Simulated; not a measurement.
# How long does PBE0 take for AlNH4Cl2?

AlNH4Cl2 has 8 atoms, and is taken here as neutral and with spin multiplicity 1. A geometry optimisation at the PBE0-D4/def2-SVP level (88 basis functions) finished in 17 s, on 2 threads of an Arm Neoverse V1. Every run below took under a minute.

Neighbour distances at the start: Al–Cl 2.09 Å, Al–N 1.86 Å, N–H 1.01 Å, H–H 0.72 Å. No bond of normal length joins AlNH2Cl2 and H2, which come within 2.27 Å. Geometry optimisation, computed with an electronic-structure code. Settings: def2-SVP (88 functions). PBE0-D4 took 17 s on 2 threads of an Arm Neoverse V1. Result: energy −1219.25485 hartree, dipole 2.84 D.

Neighbour distances at the start: Al–Cl 2.10 to 2.19 Å, Al–N 1.76 Å, N–H 1.02 Å, H–H 0.72 Å. No bond of normal length joins AlNH2Cl2 and H2, which come within 2.50 Å. Geometry optimisation, computed with an electronic-structure code. Settings: def2-SVP (88 functions). PBE took 18 s on 2 threads of an Arm Neoverse V1. Result: energy −1219.13727 hartree, dipole 2.57 D.

The PBE0-D4 run was launched with `dft run input.yaml --threads 2 --pin off --max-ram 3072MiB --backend cpu --events-out ev --progress --plain --runs-dir out`.

Times are wall-clock times, each measured once on a shared host, where other jobs can slow it. The times of the program are those of a development build of December 2026. Unless noted, its times include a search for a lower state from other starts. Results belong to these settings; their convergence is not shown here.
